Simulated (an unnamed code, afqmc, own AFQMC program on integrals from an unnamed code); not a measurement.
GeH2O: results and run times by method

GeH2O has 4 atoms, and is taken here with a charge of +1 and with spin multiplicity 2. A run at the CCSDT(Q)/cc-pVDZ level (51 basis functions) took 25 s in the unnamed code, on 1 thread of an Arm Neoverse V2.

Neighbour distances: Ge–O 1.79 Å, Ge–H 1.60 Å, O–H 0.96 Å. Single points, computed with the unnamed code.

Method    Basis                       Energy (hartree)  Correlation energy (hartree)  Wall time  Hardware                                            Notes
PBE       cc-pVDZ (51 functions)      −2152.66489       –                             1.2 s      1 thread, Arm Neoverse V2                           unrestricted
r²SCAN    cc-pVDZ (51 functions)      −2153.00571       –                             3.6 s      1 thread, Arm Neoverse V2                           unrestricted; also forces
HF        cc-pVDZ (51 functions)      −2151.04471       –                             1.3 s      1 thread, Arm Neoverse V2                           unrestricted
B3LYP     cc-pVDZ (51 functions)      −2153.10194       –                             1.8 s      1 thread, Arm Neoverse V2                           unrestricted
r²SCAN0   cc-pVDZ (51 functions)      −2152.97035       –                             3.8 s      1 thread, Arm Neoverse V2                           unrestricted
r²SCANh   cc-pVDZ (51 functions)      −2152.99116       –                             3.7 s      1 thread, Arm Neoverse V2                           unrestricted
B2PLYP    cc-pVDZ (51 functions)      −2152.57683       –                             3.2 s      1 thread, Arm Neoverse V2                           15 frozen orbitals; unrestricted
MP2       def2-mTZVP (66 functions)   −2151.36625       −0.26703                      4.0 s      1 thread, Arm Neoverse V2                           15 frozen orbitals; unrestricted
RPA@PBE   cc-pVDZ (51 functions)      −2151.44077       −0.43528                      1.9 s      1 thread, Arm Neoverse V2                           15 frozen orbitals; unrestricted
CCSD(T)   cc-pVDZ (51 functions)      −2151.32809       −0.28338                      8.5 s      1 thread, Arm Neoverse V2                           15 frozen orbitals; unrestricted; also forces
CCSD(T)   def2-TZVPP (107 functions)  −2151.46084       −0.35419                      18 s       1 × NVIDIA H100 + 2 threads, AMD EPYC 7R13 (Zen 3)  15 frozen orbitals; restricted open-shell
CCSDT(Q)  cc-pVDZ (51 functions)      −2151.33034       −0.28563                      25 s       1 thread, Arm Neoverse V2                           15 frozen orbitals; unrestricted

No ratio to PBE/cc-pVDZ is drawn for the higher levels, because of different hardware or settings or searches for a lower state. CCSDT(Q)/cc-pVDZ lies 2.25 millihartree below CCSD(T)/cc-pVDZ.

Neighbour distances: Ge–O 1.79 Å, Ge–H 1.60 Å, O–H 0.96 Å. The geometry need not be a minimum. Single point, computed with afqmc (an in-house AFQMC program). Settings: def2-TZVP (91 functions); unrestricted; 11 correlated electrons; integrals made beforehand. AFQMC/CISD (phaseless, with the CISD trial state; statistical error 0.17 millihartree) result: energy −2151.45516 hartree.

The CCSDT(Q)/cc-pVDZ run was launched with:
    dft run in.yaml --threads 1 --pin off --events-out ev --progress --plain --max-ram 2393MiB

Each time is the wall time of a single run on a shared host, where other jobs can slow it. Other jobs may have used the GPU too. The times of the unnamed code are those of a development build of December 2026. Unless noted, its times include a search for a lower state from other starts. The results hold for the settings shown, and need not be converged.
